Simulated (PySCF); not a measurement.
# Timings for C4CeN4: revPBE, B3LYP and more

C4CeN4 has 9 atoms, and is taken here as neutral and with spin multiplicity 1. A run at the B3LYP level (142 basis functions) took 21 s in PySCF, on 4 threads of an AMD EPYC (Zen 3), building on an earlier run.

Neighbour distances: Ce–C 2.35 Å, C–N 1.17 Å. Single points with forces, computed with PySCF 2.14.0. Settings: Ce lcecp-2-SVP with ECP46, C def2-SVP, N def2-SVP (142 functions); density fitting; started from an earlier run. Hardware for each run: 4 threads of an AMD EPYC (Zen 3).

| Method | Energy (hartree) | HOMO–LUMO gap (eV) | Wall time |
| --- | --- | --- | --- |
| revPBE | −409.62425 | 3.45 | 22 s |
| TPSS | −409.73804 | 3.64 | 38 s |
| B3LYP | −409.66359 | 5.22 | 21 s |
| CAM-B3LYP | −409.42155 | 8.08 | 29 s |

No ratio to revPBE is drawn for TPSS, B3LYP or CAM-B3LYP, because of a start from an earlier run.

The B3LYP run was launched with `OMP_NUM_THREADS=4 python run.py`.

Times are wall-clock times, each measured once on a shared host, where other jobs can slow it. The results hold for the settings shown, and need not be converged.
